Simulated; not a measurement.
# CoHCl at 11 levels of theory: results, times and hardware

CoHCl has 3 atoms, and is taken here as neutral and with spin multiplicity 2. A run at the CCSDT(Q)/def2-SVP level (54 basis functions) finished in 3.2 min, on 1 thread of an Arm Neoverse V1.

Neighbour distances: Co–Cl 2.15 Å, Co–H 1.57 Å. Single points, run with an electronic-structure code. Settings: def2-SVP (54 functions). Each one ran with 1 thread of an Arm Neoverse V1.

| Method | Energy (hartree) | Correlation energy (hartree) | Dipole (D) | Wall time | Notes |
| --- | --- | --- | --- | --- | --- |
| PBE | −1842.77670 | – | – | 36 s | unrestricted |
| r²SCAN | −1843.17677 | – | 1.86 | 1.7 min | unrestricted; also forces |
| HF | −1841.13702 | – | – | 14 s | unrestricted |
| B3LYP | −1843.26802 | – | – | 52 s | unrestricted |
| CAM-B3LYP | −1843.30537 | – | – | 47 s | unrestricted |
| r²SCAN0 | −1843.13601 | – | – | 91 s | unrestricted |
| B2PLYP | −1842.74368 | – | – | 55 s | 14 frozen orbitals; unrestricted |
| MP2 | −1841.43772 | −0.30080 | – | 25 s | 14 frozen orbitals; unrestricted; density fitting |
| RPA@PBE | −1841.62518 | −0.58187 | – | 50 s | 14 frozen orbitals; unrestricted |
| CCSD(T) | −1841.44684 | −0.35047 | – | 72 s | 14 frozen orbitals; restricted open-shell; also forces |
| CCSDT(Q) | −1841.44959 | −0.35322 | – | 3.2 min | 14 frozen orbitals; restricted open-shell |

No ratio to PBE is drawn for the higher levels, because of different settings or searches for a lower state. ⟨S²⟩ of the unrestricted determinant reaches 1.76, against 0.75 for a pure spin state. CCSDT(Q) lies 2.75 millihartree below CCSD(T). The T1 diagnostic reaches 0.047, so coupled cluster is less dependable here than usual.

The CCSDT(Q) run was launched with `dft run in.yaml --threads 1 --pin off --events-out ev --progress --plain --max-ram 2393MiB`.

Times are wall-clock times, each measured once on a host shared with other jobs, which makes it rough. The program was a development build of December 2026, and later builds may differ in speed. Unless noted, its times include a search for a lower state from other starts. Results belong to these settings; their convergence is not shown here.
